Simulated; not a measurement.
# NbSi16N24 at 3 levels of theory: results, times and hardware

The system is a supercell of composition NbSi16N24. A run at the HSE06 level (41 atoms, 1×1×1 shifted k mesh) finished in 47 s, on 8 threads of an Intel Xeon 6975P-C (Granite Rapids), building on an earlier run.

Cell: 41 atoms, edges of 7.663, 7.663 and 8.778 Å, angles of 90°, 90° and 120°, 10.89 Å³ per atom. Single points with forces, run with an electronic-structure code. Settings: spin-polarised; total moment held. Each one ran with 8 threads of an Intel Xeon 6975P-C (Granite Rapids).

| Method | Basis | k mesh | Gap (eV) | Largest force (eV/Å) | Net moment (μB) | Wall time | Notes |
| --- | --- | --- | --- | --- | --- | --- | --- |
| PBE | PAW (an earlier set), 420 eV | 2×2×2 shifted | 0.17 | 0.224 | 1.00 | 9.5 s | started from an earlier run; also populations, field gradients and analysis of states |
| r²SCAN | PAW (an earlier set), 500 eV | 1×1×1 shifted | 0.61 | 0.710 | 1.00 | 7.6 s |  |
| HSE06 | PAW (an earlier set), 420 eV | 1×1×1 shifted | 1.60 | 1.141 | 1.00 | 47 s | started from an earlier run; also populations, field gradients and analysis of states |

No ratio to PBE is drawn for r²SCAN or HSE06, since the runs differ in settings.

The HSE06 run was launched with `dft run input.yaml --threads 8 --pin off --max-ram 18841MiB --backend cpu --events-out ev --progress --plain --runs-dir out`.

Each time is the wall time of a single run on a shared host, where other jobs can slow it. The program was a development build of December 2026, and later builds may differ in speed. With spin, its times can include a search for a lower state. Gaps lie between the cell's highest filled and lowest empty level on the k mesh. The 1×1×1 mesh is coarse, and a denser one would cost more. The results hold for the settings shown, and need not be converged.
